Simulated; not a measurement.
# BNH6SO: results and run times by method

BNH6SO has 10 atoms, and is taken here as neutral and with spin multiplicity 1. A geometry optimisation at the B3LYP-D4/6-31G* level (76 basis functions) finished in 54 s, on 1 thread of an Intel Xeon Platinum 8488C (Sapphire Rapids). Every run below took under a minute.

Neighbour distances at the start include: B–O 1.37 Å, B–N 1.48 Å, S–H 1.35 to 1.38 Å, O–H 0.97 Å. No bond of normal length joins BNH4O and H2S, which come within 2.26 Å. Geometry optimisation, run with an electronic-structure code. Settings: 6-31G* (76 functions). B3LYP-D4 took 54 s on 1 thread of an Intel Xeon Platinum 8488C (Sapphire Rapids). Result: energy −556.71436 hartree, dipole 2.17 D.

Neighbour distances at the start include: B–O 1.38 Å, B–N 1.41 Å, S–H 1.36 to 1.38 Å, O–H 0.97 Å. No bond of normal length joins BNH4O and H2S, which come within 1.87 Å. Geometry optimisation, run with an electronic-structure code. Settings: 6-31G* (76 functions). PBE took 53 s on 1 thread of an Arm Neoverse V2. Result: energy −556.30681 hartree, dipole 2.64 D.

The B3LYP-D4 run was launched with `dft run input.yaml --threads 1 --pin off --max-ram 2048MiB --backend cpu --events-out ev --progress --plain --runs-dir out`.

Each time is the wall time of a single run on a host shared with other jobs, which makes it rough. The program was a development build of December 2026, and later builds may differ in speed. Unless noted, its times include a search for a lower state from other starts. Results belong to these settings; their convergence is not shown here.
